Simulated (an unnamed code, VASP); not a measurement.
# Ca2PdS3: PBEsol and r²SCAN

The system is a crystal of composition Ca2PdS3. A relaxation of cell and atoms at the r²SCAN+rVV10 level (6 atoms, 6×6×4 k mesh) took 61 min in VASP, with 1 MPI rank on an AMD EPYC (Zen 5).

Starting cell: 6 atoms, space group P-3m1, edges of 3.953, 3.953 and 8.804 Å, angles of 90°, 90° and 120°, 19.86 Å³ per atom. Relaxation of cell and atoms, computed with VASP 6.6.1. Settings: plane waves to 550 eV with PAW (Ca_sv, Pd, S); a 6×6×4 k mesh; no spin polarisation. r²SCAN+rVV10 took 61 min with 1 MPI rank on an AMD EPYC (Zen 5). Result: relaxed volume 20.43 Å³/atom, no gap.

The time of r²SCAN+rVV10 includes a first relaxation with PBE, which took 7.0 min.

Starting cell: 6 atoms, space group P-3m1, edges of 4.284, 4.284 and 10.595 Å, angles of 90°, 90° and 120°, 28.06 Å³ per atom. Relaxation of cell and atoms, run with the unnamed code. Settings: plane waves to 420 eV with PAW; a 6×6×2 k mesh; no spin polarisation; PBEsol. Result: relaxed volume 19.86 Å³/atom, no gap.

Each step of the r²SCAN+rVV10 run was launched with `mpirun -np 1 vasp_std > vasp.out`.

Times are wall-clock times, each measured once on a host shared with other jobs, which makes it rough. The results hold for the settings shown, and need not be converged.
